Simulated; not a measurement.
# What PBE and r²SCAN cost for ZnInH14O7F5

The system is a periodic cell of composition ZnInH14O7F5. A run at the r²SCAN level (56 atoms, 4×3×3 k mesh) took 11 min, on 1 thread of an Arm Neoverse N1.

Cell: 56 atoms, space group P-1, edges of 6.591, 8.919 and 8.946 Å, angles of 103.3°, 97.9° and 96.7°, 8.94 Å³ per atom. Single points with forces, stress, populations and field gradients, computed with an electronic-structure code. Settings: a 4×3×3 k mesh; no spin polarisation. Hardware for each run: 1 thread of an Arm Neoverse N1.

| Method | Basis | Gap (eV) | Pressure (GPa) | Largest force (eV/Å) | Wall time |
| --- | --- | --- | --- | --- | --- |
| PBE | PAW, 420 eV | 4.25 | 4.0 | 0.354 | 6.1 min |
| r²SCAN | PAW, 500 eV | 4.86 | 0.0 | 0.145 | 11 min |

No ratio is drawn from the two times, since the runs differ in settings.

The r²SCAN run was launched with `dft run input.yaml --threads 1 --pin off --max-ram 3072MiB --backend cpu --events-out ev --progress --plain --runs-dir out`.

Each time is the wall time of a single run on a shared host, where other jobs can slow it. The program was a development build of December 2026, and later builds may differ in speed. Gaps are read on the k mesh, which can miss the band edges. The results hold for the settings shown, and need not be converged.
